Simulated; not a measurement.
# What PBE and PBE0 cost for Ga3H7O8

Ga3H7O8 has 18 atoms, and is taken here as neutral and with spin multiplicity 3, which need not be its ground state. A run at the PBE0-D4/def2-SVP level (243 basis functions) finished in 37 s, on 4 threads of an Arm Neoverse V1. Every run below took under a minute.

Neighbour distances include: Ga–Ga 2.90 Å, Ga–O 1.77 to 2.04 Å, O–O 1.53 Å, Ga–H 1.55 Å. Single points, computed with an electronic-structure code. Settings: def2-SVP (243 functions); unrestricted; no search from other starts. Each run used 4 threads of an Arm Neoverse V1.
- PBE-D4 (started from an earlier run): 13 s; energy −6377.96473 hartree
- r²SCAN-D4 (started from an earlier run): 33 s; energy −6379.15082 hartree
- PBE0-D4: 37 s; energy −6378.06608 hartree

No ratio to PBE-D4 is drawn for r²SCAN-D4 or PBE0-D4, because of different settings or a start from an earlier run.

The PBE0-D4 run was launched with `dft run in.yaml --threads 4 --pin off --events-out ev --progress --plain --max-ram 6963MiB`.

Each time is the wall time of a single run on a shared host, where other jobs can slow it. The times of the program are those of a development build of December 2026. The results hold for the settings shown, and need not be converged.
